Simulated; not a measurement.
# What PBE and PBE0 cost for C3H9BrTi

C3H9BrTi has 14 atoms, and is taken here as neutral and with spin multiplicity 3, which need not be its ground state. A run at the PBE0-D4/def2-TZVP level (240 basis functions) took 71 s, on 4 threads of an Arm Neoverse N1. Every run below took under five minutes.

Neighbour distances: Ti–Br 2.36 Å, Ti–C 2.05 Å, C–H 1.10 to 1.11 Å. Single points, computed with an electronic-structure code. Settings: def2-TZVP (240 functions); unrestricted; no search from other starts. Each run used 4 threads of an Arm Neoverse N1.

| Method | Energy (hartree) | Wall time | Notes |
| --- | --- | --- | --- |
| PBE-D4 | −3542.57025 | 25 s | started from an earlier run |
| r²SCAN-D4 | −3543.22501 | 78 s | started from an earlier run |
| PBE0-D4 | −3542.68924 | 71 s |  |

No ratio to PBE-D4 is drawn for r²SCAN-D4 or PBE0-D4, because of different settings or a start from an earlier run.

The PBE0-D4 run was launched with `dft run in.yaml --threads 4 --pin off --events-out ev --progress --plain --max-ram 4787MiB`.

Times are wall-clock times, each measured once on a host shared with other jobs, which makes it rough. The program was a development build of December 2026, and later builds may differ in speed. The results hold for the settings shown, and need not be converged.
